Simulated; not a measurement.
# B10Si: results and run times by method

B10Si has 11 atoms, and is taken here as neutral and with spin multiplicity 1. A run at the CCSD(T)/def2-SVP level (158 basis functions) needed 47 s, on 4 threads of an Arm Neoverse V1, building on an earlier run. Every run below took under a minute.

Neighbour distances: B–Si 1.95 to 2.07 Å, B–B 1.61 to 1.89 Å. Single points, computed with an electronic-structure code. Settings: no search from other starts; started from an earlier run. Each one ran with 4 threads of an Arm Neoverse V1.
- PBE-D4 (def2-TZVP, 347 functions; also forces): 8.0 s; energy −537.34423 hartree, HOMO–LUMO gap 1.22 eV, dipole 0.82 D
- revPBE-D4 (def2-TZVP, 347 functions): 6.5 s; energy −537.79243 hartree, HOMO–LUMO gap 1.23 eV
- r²SCAN-D4 (def2-TZVP, 347 functions): 23 s; energy −537.67109 hartree, HOMO–LUMO gap 1.38 eV
- HF (def2-TZVP, 347 functions): 8.5 s; energy −535.48130 hartree, HOMO–LUMO gap 6.65 eV
- PBE0-D4 (def2-TZVP, 347 functions): 15 s; energy −537.38964 hartree, HOMO–LUMO gap 2.55 eV
- CCSD(T) (def2-SVP, 158 functions; 15 frozen orbitals): 47 s; energy −536.17585 hartree, correlation energy −1.04642 hartree

No ratio to PBE-D4/def2-TZVP is drawn for r²SCAN-D4/def2-TZVP, PBE0-D4/def2-TZVP or CCSD(T)/def2-SVP, since the runs differ in settings.

The CCSD(T)/def2-SVP run was launched with `dft run in.yaml --threads 4 --pin off --events-out ev --progress --plain --max-ram 4787MiB`.

Each time is the wall time of a single run on a shared host, where other jobs can slow it. The program was a development build of December 2026, and later builds may differ in speed. The results hold for the settings shown, and need not be converged.
